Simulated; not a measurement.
C3H8Sn: results and run times by method

C3H8Sn (SMILES C=C[CH2][SnH3]) has 12 atoms, and is taken here as neutral and with spin multiplicity 3, which need not be its ground state. A run at the CCSD(T)/def2-SVP level (108 basis functions) finished in 7.9 min, on 1 thread of an Arm Neoverse V1. Every run below took under ten minutes.

Neighbour distances: Sn–C 2.16 Å, C–C 1.33 to 1.48 Å, Sn–H 1.71 Å, C–H 1.08 to 1.09 Å. Single points, run with an electronic-structure code. Settings: def2-SVP (108 functions); unrestricted; core potential. Each run used 1 thread of an Arm Neoverse V1.

Method   Energy (hartree)  Correlation energy (hartree)  Wall time  Notes
PBE      −332.94747        –                             21 s
SVWN5    −331.64358        –                             13 s
HF       −331.33906        –                             13 s
MP2      −331.83084        −0.49178                      12 s       7 frozen orbitals
CCSD(T)  −331.91296        −0.57390                      7.9 min    7 frozen orbitals

No ratio to PBE is drawn for MP2 or CCSD(T), because of different settings or searches for a lower state. MP2 gives 86 % of the correlation energy of CCSD(T).

Another geometry was used too. Neighbour distances: Sn–C 2.20 Å, C–C 1.35 to 1.49 Å, Sn–H 1.73 Å, C–H 1.10 to 1.11 Å. Single points, computed with an electronic-structure code. Settings: def2-TZVP (191 functions); unrestricted; no search from other starts; core potential. Hardware for each run: 4 threads of an Arm Neoverse V1.

Method     Energy (hartree)  Wall time  Notes
PBE-D4     −333.10736        3.2 s      started from an earlier run
r²SCAN-D4  −333.28751        7.0 s      started from an earlier run
PBE0-D4    −333.13848        4.8 s

No ratio to PBE-D4 is drawn for r²SCAN-D4 or PBE0-D4, because of different settings or a start from an earlier run.

The CCSD(T)/def2-SVP run was launched with:
    dft run run.yaml --threads 1 --pin off --max-ram 2610MiB --events-out events.jsonl --progress --plain --runs-dir runs

Each time is the wall time of a single run on a host shared with other jobs, which makes it rough. The times of the program are those of a development build of December 2026. Unless noted, its times include a search for a lower state from other starts. The results hold for the settings shown, and need not be converged.
